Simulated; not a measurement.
Timings for SiPN: PBE, CCSD(T) and more

SiPN has 3 atoms, and is taken here as neutral and with spin multiplicity 3, which need not be its ground state. A run at the CCSD(T)/def2-QZVPP level (197 basis functions) took 69 s, on 4 threads of an Arm Neoverse V2. Every run below took under five minutes.

Neighbour distances: Si–P 2.06 Å, Si–N 1.61 Å. Single points, computed with an electronic-structure code.

Method                Basis                       Energy (hartree)  Correlation energy (hartree)  Dipole (D)  Wall time  Hardware                                            Notes
PBE                   cc-pVDZ (50 functions)      −685.10086        –                             –           5.5 s      1 thread, Arm Neoverse V2                           unrestricted
r²SCAN                cc-pVDZ (50 functions)      −685.37972        –                             2.24        4.0 s      1 thread, Arm Neoverse V2                           unrestricted; also forces
HF                    cc-pVDZ (50 functions)      −684.01134        –                             –           3.0 s      1 thread, Arm Neoverse V2                           unrestricted
B3LYP                 cc-pVDZ (50 functions)      −685.48832        –                             –           2.0 s      1 thread, Arm Neoverse V2                           unrestricted
CAM-B3LYP             cc-pVDZ (50 functions)      −685.42645        –                             –           3.4 s      1 thread, Arm Neoverse V2                           unrestricted
ωB97M-V               cc-pVDZ (50 functions)      −685.39210        –                             2.59        21 s       1 thread, Arm Neoverse V2                           unrestricted; also forces
B2PLYP                cc-pVDZ (50 functions)      −685.14662        –                             –           6.5 s      1 thread, Arm Neoverse V2                           11 frozen orbitals; unrestricted
RPA@PBE               cc-pVDZ (50 functions)      −684.51177        −0.57720                      –           8.0 s      1 thread, Arm Neoverse V2                           11 frozen orbitals; unrestricted
FIC-NEVPT4(SD)(10,8)  STO-3G (23 functions)       −676.28373        –                             –           4.3 s      1 thread, Arm Neoverse V2                           frozen core; restricted open-shell; no search from other starts
CCSD(T)               cc-pVDZ (50 functions)      −684.36425        −0.35291                      –           15 s       1 thread, Arm Neoverse V2                           11 frozen orbitals; unrestricted; also forces
CCSD(T)               def2-TZVPP (115 functions)  −684.47894        −0.43651                      –           19 s       1 × NVIDIA H100 + 2 threads, AMD EPYC 7R13 (Zen 3)  11 frozen orbitals; unrestricted
CCSD(T)               def2-QZVPP (197 functions)  −684.52526        −0.46296                      –           69 s       4 threads, Arm Neoverse V2                          11 frozen orbitals; unrestricted
CCSDT(Q)              cc-pVDZ (50 functions)      −684.37133        −0.35998                      –           55 s       1 thread, Arm Neoverse V2                           11 frozen orbitals; unrestricted
full CI               STO-3G (23 functions)       −677.40543        –                             –           4.3 s      1 thread, Arm Neoverse V2                           11 frozen orbitals; restricted open-shell; scalar-relativistic

No ratio to PBE/cc-pVDZ is drawn for the higher levels, because of different hardware or settings or searches for a lower state. ⟨S²⟩ of the unrestricted determinant reaches 2.82, against 2.00 for a pure spin state. CCSDT(Q)/cc-pVDZ lies 7.08 millihartree below CCSD(T)/cc-pVDZ. The T1 diagnostic reaches 0.083, so coupled cluster is less dependable here than usual. A busy host probably lengthened the run of CCSD(T)/def2-TZVPP.

The CCSD(T)/def2-QZVPP run was launched with:
    dft run in.yaml --threads 4 --pin off --events-out ev --progress --plain --max-ram 9574MiB

Each time is the wall time of a single run on a host shared with other jobs, which makes it rough. Other jobs may have used the GPU too. The times of the program are those of a development build of December 2026. Unless noted, its times include a search for a lower state from other starts. The results hold for the settings shown, and need not be converged.
